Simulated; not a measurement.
# LiH2 at 2 levels of theory: results, times and hardware

LiH2 has 3 atoms, and is taken here as neutral and with spin multiplicity 2. A run at the B3LYP-D4/aug-cc-pVTZ level (92 basis functions) took 2.8 s, on 1 thread of an Arm Neoverse V1.

Neighbour distances at the start: Li–H 1.81 Å. No bond of normal length joins LiH and H, which come within 0.79 Å. Geometry optimisation, run with an electronic-structure code. Settings: def2-TZVP (26 functions); unrestricted; no search from other starts. r²SCAN-D4 took 1.0 s on 4 threads of an AMD EPYC 9R45 (Zen 5). Result: energy −8.65089 hartree, dipole 0.07 D.

Another geometry was used too. Neighbour distances: Li–H 1.69 Å. No bond of normal length joins H and LiH, which come within 1.24 Å. Single point with forces, run with an electronic-structure code. Settings: aug-cc-pVTZ (92 functions); unrestricted. B3LYP-D4 took 2.8 s on 1 thread of an Arm Neoverse V1. Result: energy −8.62354 hartree, dipole 4.58 D.

The B3LYP-D4/aug-cc-pVTZ run was launched with `dft run input.yaml --threads 1 --pin off --max-ram 2560MiB --backend cpu --events-out ev --progress --plain --runs-dir out`.

Times are wall-clock times, each measured once on a shared host, where other jobs can slow it. The times of the program are those of a development build of December 2026. Unless noted, its times include a search for a lower state from other starts. The results hold for the settings shown, and need not be converged.
